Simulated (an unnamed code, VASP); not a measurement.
# How long does r²SCAN take for LaTl?

The system is a periodic cell of composition LaTl. A run at the r²SCAN level (32 atoms, 2×2×2 k mesh) took 28 s in the unnamed code, on 8 threads of an Arm Neoverse V1.

Cell: 32 atoms, space group Pm-3m, edges of 11.081 Å, angles of 60°, 30.06 Å³ per atom. Single point, run with VASP 6.6.1. Settings: plane waves to 500 eV with PAW (La, Tl_d); a 3×3×3 k mesh; no spin polarisation; PBEsol, with 1 MPI rank on an Intel Xeon. Result: no gap, pressure 0.0 GPa.

Another cell: 32 atoms, space group Pm-3m, edges of 11.242 Å, angles of 60°, 31.39 Å³ per atom. Single point with forces, stress and fields on a grid, computed with the unnamed code. Settings: plane waves to 500 eV with PAW; a 2×2×2 k mesh; no spin polarisation. r²SCAN took 28 s on 8 threads of an Arm Neoverse V1. Result: no gap, pressure 0.3 GPa.

The r²SCAN run was launched with `dft run input.yaml --threads 8 --pin off --max-ram 14336MiB --backend cpu --events-out ev --progress --plain --runs-dir out`.

Each time is the wall time of a single run on a shared host, where other jobs can slow it. The times of the unnamed code are those of a development build of December 2026. Results belong to these settings; their convergence is not shown here.
